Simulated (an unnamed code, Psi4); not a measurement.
# Timings for C2H2BrF3: PBE, CCSD(T) and more

C2H2BrF3 (SMILES FC(F)(F)CBr) has 8 atoms, and is taken here as neutral and with spin multiplicity 1. A run at the CCSD(T)/cc-pVDZ level (107 basis functions) took 1.7 min in the unnamed code, on 1 thread of an Arm Neoverse V2. Every run below took under five minutes.

Neighbour distances: C–Br 1.92 Å, C–F 1.33 to 1.34 Å, C–C 1.51 Å, C–H 1.09 Å. Single points, run with the unnamed code.

| Method | Basis | Energy (hartree) | Correlation energy (hartree) | HOMO–LUMO gap (eV) | Wall time | Hardware | Notes |
| --- | --- | --- | --- | --- | --- | --- | --- |
| BLYP | cc-pVDZ (107 functions) | −2951.05445 | – | 5.63 | 11 s | 1 thread, Arm Neoverse V2 |  |
| PBE | cc-pVDZ (107 functions) | −2950.33338 | – | 5.68 | 11 s | 1 thread, Arm Neoverse V2 |  |
| r²SCAN | cc-pVDZ (107 functions) | −2950.92316 | – | 6.23 | 25 s | 1 thread, Arm Neoverse V2 |  |
| HF | cc-pVDZ (107 functions) | −2947.63300 | – | 15.25 | 5.7 s | 1 thread, Arm Neoverse V2 |  |
| B3LYP | cc-pVDZ (107 functions) | −2951.12143 | – | 7.56 | 15 s | 1 thread, Arm Neoverse V2 |  |
| HSE06 | cc-pVDZ (107 functions) | −2950.42358 | – | 7.31 | 13 s | 1 thread, Arm Neoverse V2 |  |
| ωB97M-V | cc-pVDZ (107 functions) | −2950.85906 | – | 12.58 | 1.7 min | 1 thread, Arm Neoverse V2 |  |
| B2PLYP | cc-pVDZ (107 functions) | −2950.37159 | – | – | 20 s | 1 thread, Arm Neoverse V2 | 14 frozen orbitals |
| MP2 | cc-pVDZ (107 functions) | −2948.58647 | −0.95346 | – | 6.9 s | 1 thread, Arm Neoverse V2 | 14 frozen orbitals |
| RPA@PBE | cc-pVDZ (107 functions) | −2948.99936 | −1.42286 | – | 18 s | 1 thread, Arm Neoverse V2 | 14 frozen orbitals |
| CCSD(T) | cc-pVDZ (107 functions) | −2948.63774 | −1.00474 | – | 1.7 min | 1 thread, Arm Neoverse V2 | 14 frozen orbitals |
| CCSDT | STO-3G (45 functions) | −2914.96655 | −0.19991 | – | 8.7 s | 1 thread, Intel Xeon Platinum 8375C (Ice Lake) | 14 frozen orbitals |
| CCSDT(Q) | STO-3G (45 functions) | −2914.96665 | −0.20001 | – | 13 s | 1 thread, Intel Xeon Platinum 8375C (Ice Lake) | 14 frozen orbitals |

At the same numerical settings on the same kind of machine, B2PLYP/cc-pVDZ took about 1.9 times as long as PBE/cc-pVDZ, MP2/cc-pVDZ about 0.64 times and RPA@PBE/cc-pVDZ about 1.6 times. A ratio under one can come from fewer iterations or a quieter host. No ratio to PBE/cc-pVDZ is drawn for some of the others, because of different hardware or settings or possibly different loads on the hosts. MP2/cc-pVDZ gives 95 % of the correlation energy of CCSD(T)/cc-pVDZ.

The geometry is the same as above. Single points, computed with Psi4 1.11. Settings: cc-pVDZ (107 functions). Hardware for each run: 1 thread of an Intel Xeon 6975P-C (Granite Rapids).

| Method | Energy (hartree) | HOMO–LUMO gap (eV) | Dipole (D) | Notes |
| --- | --- | --- | --- | --- |
| revPBE | −2950.75123 | 5.73 | 1.58 |  |
| TPSS | −2951.04258 | 5.97 | 1.67 |  |
| HSE06 | −2950.44812 | 7.30 | 1.76 | also forces |

Neighbour distances at the start: C–Br 1.94 Å, C–F 1.35 to 1.36 Å, C–C 1.52 Å, C–H 1.10 Å. Geometry optimisations, computed with the unnamed code. Each run used 4 threads of an AMD EPYC (Zen 3).

| Method | Basis | Energy (hartree) | Dipole (D) | Wall time |
| --- | --- | --- | --- | --- |
| PBE-D4 | def2-SVP (112 functions) | −2949.75625 | 1.66 | 7.1 s |
| r²SCAN-D4 | def2-TZVPP (231 functions) | −2951.10217 | 1.84 | 51 s |
| B3LYP-D4 | def2-TZVPP (231 functions) | −2951.31515 | 1.88 | 48 s |

No ratio to PBE-D4/def2-SVP is drawn for r²SCAN-D4/def2-TZVPP or B3LYP-D4/def2-TZVPP, since the runs differ in settings.

The CCSD(T)/cc-pVDZ run was launched with `dft run input.yaml --threads 1 --pin off --max-ram 3480MiB --events-out events.jsonl --progress --plain --runs-dir runs`.

Times are wall-clock times, each measured once on a host shared with other jobs, which makes it rough. The times of the unnamed code are those of a development build of December 2026. Unless noted, its times include a search for a lower state from other starts. The results hold for the settings shown, and need not be converged.
